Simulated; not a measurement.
# CH4FNO: results and run times by method

CH4FNO (SMILES [NH3+]C([O])F) has 8 atoms, and is taken here with a charge of +1 and with spin multiplicity 2. A run at the CCSD(T)/def2-SVP level (76 basis functions) took 26 s, on 1 thread of an Arm Neoverse V2. Every run below took under a minute.

Neighbour distances include: C–F 1.33 Å, C–O 1.31 Å, C–N 1.53 Å, N–H 1.03 Å. Single points, computed with an electronic-structure code. Settings: unrestricted. Each run used 1 thread of an Arm Neoverse V2.
- PBE0 (def2-TZVPD, 190 functions; also forces): 20 s; energy −269.81396 hartree
- MP2 (def2-TZVPP, 180 functions; 4 frozen orbitals): 16 s; energy −269.56941 hartree, correlation energy −0.80636 hartree
- CCSD(T) (def2-SVP, 76 functions; 4 frozen orbitals): 26 s; energy −269.11477 hartree, correlation energy −0.68112 hartree

No ratio to PBE0/def2-TZVPD is drawn for MP2/def2-TZVPP or CCSD(T)/def2-SVP, since the runs differ in settings.

Another geometry was used too. Neighbour distances include: C–F 1.36 Å, C–O 1.23 Å, C–N 1.59 Å, N–H 1.03 Å. Single point, run with an electronic-structure code. Settings: def2-SVP (76 functions); unrestricted; no search from other starts. r²SCAN-D4 took 4.8 s on 1 thread of an Arm Neoverse V2. Result: energy −269.63670 hartree.

The CCSD(T)/def2-SVP run was launched with `dft run input.yaml --threads 1 --pin off --max-ram 2610MiB --events-out events.jsonl --progress --plain --runs-dir runs`.

Each time is the wall time of a single run on a shared host, where other jobs can slow it. The times of the program are those of a development build of December 2026. Unless noted, its times include a search for a lower state from other starts. Results belong to these settings; their convergence is not shown here.
